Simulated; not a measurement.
# Li16S7O: results and run times by method

The system is a periodic cell of composition Li16S7O. A run at the HSE06 level (96 atoms, 1×1×1 k mesh) took 4.6 min, on 7 threads of an Arm Neoverse V2. Every run below took under five minutes.

Cell: 96 atoms, space group Cm, edges of 11.095 Å, angles of 90°, 14.23 Å³ per atom. Single point with forces, populations and analysis of states, run with an electronic-structure code. Settings: plane waves to 420 eV with PAW; a 1×1×1 k mesh; no spin polarisation. HSE06 took 4.6 min on 7 threads of an Arm Neoverse V2. Result: gap 4.32 eV, largest force 0.052 eV/Å.

Starting cell: 96 atoms, space group P1, edges of 11.055 Å, angles of 90°, 14.08 Å³ per atom. Relaxation of the atoms and part of the cell, run with an electronic-structure code. Further output: populations. Settings: plane waves to 420 eV with PAW; a 1×1×1 shifted k mesh; no spin polarisation; symmetry off. PBEsol took 2.8 min on 7 threads of an Arm Neoverse V2. Result: relaxed volume 14.23 Å³/atom, gap 3.72 eV.

The HSE06 run was launched with `dft run in.yaml --threads 7 --pin off --max-ram 13300MiB --runs-dir r --events-out ev --progress --plain`.

Each time is the wall time of a single run on a shared host, where other jobs can slow it. The times of the program are those of a development build of December 2026. Gaps are read on the k mesh, which can miss the band edges. Results belong to these settings; their convergence is not shown here.
